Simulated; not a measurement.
The cost of calculations on SnSi3H9O12F

SnSi3H9O12F has 26 atoms, and is taken here as neutral and with spin multiplicity 1. A run at the CCSD(T)/def2-TZVPP level (705 basis functions) needed 25 min, on one NVIDIA H100 GPU and 6 threads of an AMD EPYC 7R13 (Zen 3).

Neighbour distances include: Sn–Si 3.08 Å, Sn–F 1.89 Å, Sn–O 1.92 to 1.94 Å, Si–O 1.62 to 1.64 Å. Single points, run with an electronic-structure code. Settings: core potential. Hardware for each run: one NVIDIA H100 GPU and 6 threads of an AMD EPYC 7R13 (Zen 3).

Method        Basis                        Energy (hartree)  Correlation energy (hartree)  HOMO–LUMO gap (eV)  Dipole (D)  Wall time  Notes
BLYP-D4       def2-TZVPP (705 functions)   −2091.87295       –                             4.32                –           4.8 s
revPBE-D4     def2-TZVPP (705 functions)   −2091.57635       –                             4.46                –           5.5 s
B97M-V        def2-TZVPP (705 functions)   −2091.50050       –                             5.09                –           7.0 s
r²SCAN-D4     def2-TZVPP (705 functions)   −2091.58291       –                             5.04                2.41        6.5 s      also forces
CAM-B3LYP-D4  def2-TZVPP (705 functions)   −2091.78099       –                             9.60                –           7.5 s
HSE06-D4      def2-TZVPP (705 functions)   −2090.56759       –                             6.33                –           6.5 s
PBE0-D4       def2-TZVPP (705 functions)   −2090.63298       –                             7.11                –           5.5 s
B2PLYP        def2-TZVPP (705 functions)   −2090.85505       –                             –                   –           11 s       32 frozen orbitals
MP2           def2-QZVPP (1303 functions)  −2088.85591       −4.26622                      –                   –           14 s       32 frozen orbitals
RPA@PBE       def2-TZVPP (705 functions)   −2089.88752       −5.62047                      –                   –           9.0 s      32 frozen orbitals
CCSD(T)       def2-TZVPP (705 functions)   −2088.41030       −3.90320                      –                   –           25 min     32 frozen orbitals

No ratio to BLYP-D4/def2-TZVPP is drawn for the higher levels, because of different settings or a GPU on a shared host.

The CCSD(T)/def2-TZVPP run was launched with:
    dft run in.yaml --threads 6 --pin off --events-out ev --progress --plain --max-ram 174080MiB --backend cuda --devices 0, --max-vram 75GiB

Each time is the wall time of a single run on a shared host, where other jobs can slow it. The times of the program are those of a development build of December 2026. Unless noted, its times include a search for a lower state from other starts. The results hold for the settings shown, and need not be converged.
